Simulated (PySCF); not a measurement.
The cost of calculations on C7H6FN

C7H6FN (SMILES C=CC(C#N)=CC=CF) has 15 atoms, and is taken here as neutral and with spin multiplicity 1. An NMR calculation at the PBE0/pcSseg-1 level (183 basis functions) finished in 28 s in PySCF, on 1 thread of an Intel Xeon Platinum 8488C (Sapphire Rapids). Every run below took under a minute.

Neighbour distances: C–F 1.34 Å, C–N 1.15 Å, C–C 1.33 to 1.45 Å, C–H 1.08 Å. NMR calculations, computed with PySCF 2.14.0 (with in-house routines). Settings: density fitting. Each one ran with 1 thread of an Intel Xeon Platinum 8488C (Sapphire Rapids).

Method   Basis                         Mean C shielding (ppm)  Mean H shielding (ppm)  HOMO–LUMO gap (eV)  Wall time  Notes
B97-D    ANO-RCC-VDZP (156 functions)  63.8                    25.05                   2.85                42 s       continuum solvent, dichloromethane
LC-ωPBE  3-21G (93 functions)          95.2                    26.49                   9.01                17 s
PBE0     pcSseg-1 (183 functions)      55.1                    25.12                   4.54                28 s

No ratio to B97-D/ANO-RCC-VDZP is drawn for LC-ωPBE/3-21G or PBE0/pcSseg-1, since the runs differ in settings.

Each time is the wall time of a single run on a host shared with other jobs, which makes it rough. The results hold for the settings shown, and need not be converged.
